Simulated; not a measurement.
# The cost of calculations on AlSiNH5

AlSiNH5 has 8 atoms, and is taken here with a charge of −1 and with spin multiplicity 1. A run at the CCSD(T)/def2-TZVPPD level (218 basis functions) took 72 s, on 2 threads of an Arm Neoverse V1. Every run below took under five minutes.

Neighbour distances include: Si–N 1.70 Å, Al–N 1.88 Å, Si–H 1.50 to 1.52 Å, Al–H 1.71 Å. Single points, run with an electronic-structure code. Settings: def2-TZVPPD (218 functions). Each run used 2 threads of an Arm Neoverse V1.
- PBE-D4: 2.7 s; energy −589.41144 hartree
- r²SCAN-D4: 6.5 s; energy −589.68025 hartree
- B3LYP-D4: 4.0 s; energy −589.83339 hartree
- PBE0-D4: 4.2 s; energy −589.46674 hartree, HOMO–LUMO gap 3.51 eV
- ωB97M-V: 15 s; energy −589.69861 hartree
- CCSD(T) (11 frozen orbitals): 72 s; energy −588.77829 hartree, correlation energy −0.49756 hartree

On like hardware and at like settings, r²SCAN-D4 took about 2.4 times as long as PBE-D4, ωB97M-V about 5.4 times and CCSD(T) about 26 times. The highest filled level lies above zero in at least one run, where the extra charge is then held only by the finite basis.

The CCSD(T) run was launched with `dft run in.yaml --threads 2 --pin off --events-out ev --progress --plain --max-ram 4352MiB`.

Each time is the wall time of a single run on a shared host, where other jobs can slow it. The times of the program are those of a development build of December 2026. Unless noted, its times include a search for a lower state from other starts. The results hold for the settings shown, and need not be converged.
